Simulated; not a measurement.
What PBE and r²SCAN cost for Rb3NaRu2O8

The system is a crystal of composition Rb3NaRu2O8. A run at the r²SCAN level (14 atoms, 6×6×4 k mesh) needed 62 s, on 1 thread of an AMD EPYC 7R13 (Zen 3).

Cell: 14 atoms, space group P-3m1, edges of 6.208, 6.208 and 8.065 Å, angles of 90°, 90° and 120°, 19.22 Å³ per atom. Single points with forces, stress, populations, fields on a grid and field gradients, run with an electronic-structure code. Settings: a 6×6×4 k mesh; no spin polarisation. Each run used 1 thread of an AMD EPYC 7R13 (Zen 3).

Method  Basis        Gap (eV)  Pressure (GPa)  Largest force (eV/Å)  Wall time
PBE     PAW, 420 eV  none      −1.5            0.618                 31 s
r²SCAN  PAW, 500 eV  none      −4.3            1.045                 62 s

No cost ratio is given, since the runs differ in settings. The forces show that the atoms are well away from equilibrium.

The r²SCAN run was launched with:
    dft run input.yaml --threads 1 --pin off --max-ram 2560MiB --backend cpu --events-out ev --progress --plain --runs-dir out

Times are wall-clock times, each measured once on a host shared with other jobs, which makes it rough. The times of the program are those of a development build of December 2026. The results hold for the settings shown, and need not be converged.
